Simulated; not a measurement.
# B4I: results and run times by method

The system is a crystal of composition B4I. A run at the r²SCAN level (10 atoms, 6×6×6 k mesh) finished in 13 s, on 1 thread of an Intel Xeon 6975P-C (Granite Rapids). Every run below took under five minutes.

Cell: 10 atoms, space group R-3m, edges of 7.039 Å, angles of 42.8°, 14.58 Å³ per atom. Single points with forces and stress, run with an electronic-structure code. Settings: a 6×6×6 k mesh; no spin polarisation. Hardware for each run: 1 thread of an Intel Xeon 6975P-C (Granite Rapids).

| Method | Basis | Gap (eV) | Pressure (GPa) | Largest force (eV/Å) | Wall time | Notes |
| --- | --- | --- | --- | --- | --- | --- |
| PBE | PAW, 420 eV | none | 0.0 | 0.003 | 84 s | also bands on a path, DOS, Bader charges, populations and fields on a grid |
| r²SCAN | PAW, 500 eV | none | −0.8 | 0.126 | 13 s |  |

No ratio is drawn from the two times, since the runs differ in settings.

The r²SCAN run was launched with `dft run input.yaml --threads 1 --pin off --max-ram 2560MiB --backend cpu --events-out ev --progress --plain --runs-dir out`.

Times are wall-clock times, each measured once on a shared host, where other jobs can slow it. The times of the program are those of a development build of December 2026. The results hold for the settings shown, and need not be converged.
